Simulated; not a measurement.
How long does PBE0 take for C2H6AlNS?

C2H6AlNS (SMILES C[C](=N)[AlH][SH]) has 11 atoms, and is taken here as neutral and with spin multiplicity 1. A geometry optimisation at the PBE0-D4/def2-TZVP level (203 basis functions) took 2.1 min, on 4 threads of an Arm Neoverse V2.

Neighbour distances at the start include: Al–S 2.21 Å, Al–C 1.99 Å, C–N 1.29 Å, C–C 1.51 Å. Geometry optimisation, computed with an electronic-structure code. Settings: def2-TZVP (203 functions). PBE0-D4 took 2.1 min on 4 threads of an Arm Neoverse V2. Result: energy −774.89430 hartree, dipole 4.90 D.

Neighbour distances at the start include: Al–S 2.33 Å, Al–C 2.00 Å, C–N 1.25 Å, C–C 1.46 Å. Geometry optimisation, run with an electronic-structure code. Settings: def2-SVP (108 functions). PBE-D4 took 20 s on 4 threads of an Arm Neoverse V2. Result: energy −774.43619 hartree, dipole 3.12 D.

The PBE0-D4/def2-TZVP run was launched with:
    dft run in.yaml --threads 4 --pin off --events-out ev --progress --plain --max-ram 10444MiB

Each time is the wall time of a single run on a shared host, where other jobs can slow it. The program was a development build of December 2026, and later builds may differ in speed. Unless noted, its times include a search for a lower state from other starts. Results belong to these settings; their convergence is not shown here.
